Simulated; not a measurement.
What LDA and r²SCAN cost for FeBiO3

The system is a periodic cell of composition FeBiO3. A run at the r²SCAN level (5 atoms, 12×12×12 k mesh) took 92 s, on 1 thread of an Intel Xeon 6975P-C (Granite Rapids). Every run below took under five minutes.

Cell: 5 atoms, edges of 3.952 Å, angles of 89.6°, 12.34 Å³ per atom. Single points with forces, stress, populations and field gradients, run with an electronic-structure code. Settings: a 12×12×12 k mesh; spin-polarised. Each run used 1 thread of an Intel Xeon 6975P-C (Granite Rapids).

Method  Basis        Gap (eV)  Pressure (GPa)  Net moment (μB)  Wall time
LDA     PAW, 420 eV  none      −22.2           3.12             35 s
PBEsol  PAW, 420 eV  none      −16.2           3.30             35 s
r²SCAN  PAW, 500 eV  none      −8.4            4.51             92 s

No ratio to LDA is drawn for r²SCAN, since the runs differ in settings.

The r²SCAN run was launched with:
    dft run input.yaml --threads 1 --pin off --max-ram 3072MiB --backend cpu --events-out ev --progress --plain --runs-dir out

Each time is the wall time of a single run on a host shared with other jobs, which makes it rough. The program was a development build of December 2026, and later builds may differ in speed. With spin, its times can include a search for a lower state. The results hold for the settings shown, and need not be converged.
